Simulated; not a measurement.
# How long does CCSD(T) take for BSi2H6?

BSi2H6 (SMILES [BH2-]=[SiH][SiH3]) has 9 atoms, and is taken here with a charge of −1 and with spin multiplicity 1. A run at the CCSD(T)/def2-SVPD level (116 basis functions) needed 3.9 s, on 2 threads of an Intel Xeon 6975P-C (Granite Rapids). Every run below took under ten seconds.

Neighbour distances: Si–Si 2.31 Å, B–Si 1.89 Å, Si–H 1.51 to 1.52 Å, B–H 1.22 Å. Single points, computed with an electronic-structure code. Hardware for each run: 2 threads of an Intel Xeon 6975P-C (Granite Rapids).

| Method | Basis | Energy (hartree) | Correlation energy (hartree) | Wall time | Notes |
| --- | --- | --- | --- | --- | --- |
| MP2 | def2-TZVPPD (235 functions) | −606.41689 | −0.38645 | 4.2 s | 11 frozen orbitals |
| CCSD(T) | def2-SVPD (116 functions) | −606.20302 | −0.40099 | 3.9 s | 11 frozen orbitals |

No ratio is drawn from the two times, since the runs differ in settings.

Another geometry was used too. Neighbour distances: Si–Si 2.35 Å, B–Si 1.95 Å, Si–H 1.50 Å, B–H 1.21 Å. Single point, computed with an electronic-structure code. Settings: def2-TZVPD (177 functions); no search from other starts. PBE0 took 3.3 s on 1 thread of an Intel Xeon Platinum 8259CL (Cascade Lake). Result: energy −607.16968 hartree.

The CCSD(T)/def2-SVPD run was launched with `dft run input.yaml --threads 2 --pin off --max-ram 4350MiB --events-out events.jsonl --progress --plain --runs-dir runs`.

Times are wall-clock times, each measured once on a host shared with other jobs, which makes it rough. The program was a development build of December 2026, and later builds may differ in speed. Unless noted, its times include a search for a lower state from other starts. The results hold for the settings shown, and need not be converged.
